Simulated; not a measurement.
# The cost of calculations on HfNiSn

The system is a crystal of composition HfNiSn. A relaxation of cell and atoms at the r²SCAN level (3 atoms, 10×10×10 k mesh) finished in 2.2 min, on 1 thread of an Arm Neoverse V1. Every run below took under five minutes.

Starting cell: 3 atoms, space group F-43m, edges of 4.331 Å, angles of 60°, 19.15 Å³ per atom. Relaxations of cell and atoms, run with an electronic-structure code. Settings: a 10×10×10 k mesh; no spin polarisation. Each run used 1 thread of an Arm Neoverse V1.

| Method | Basis | Relaxed volume (Å³/atom) | Gap (eV) | Wall time |
| --- | --- | --- | --- | --- |
| PBE | PAW, 420 eV | 19.13 | 0.39 | 39 s |
| r²SCAN | PAW, 500 eV | 18.70 | 0.50 | 2.2 min |

No ratio is drawn from the two times, since the runs differ in settings.

The r²SCAN run was launched with `dft run input.yaml --threads 1 --pin off --max-ram 2560MiB --backend cpu --events-out ev --progress --plain --runs-dir out`.

Each time is the wall time of a single run on a shared host, where other jobs can slow it. The times of the program are those of a development build of December 2026. Gaps are read on the k mesh, which can miss the band edges. Results belong to these settings; their convergence is not shown here.
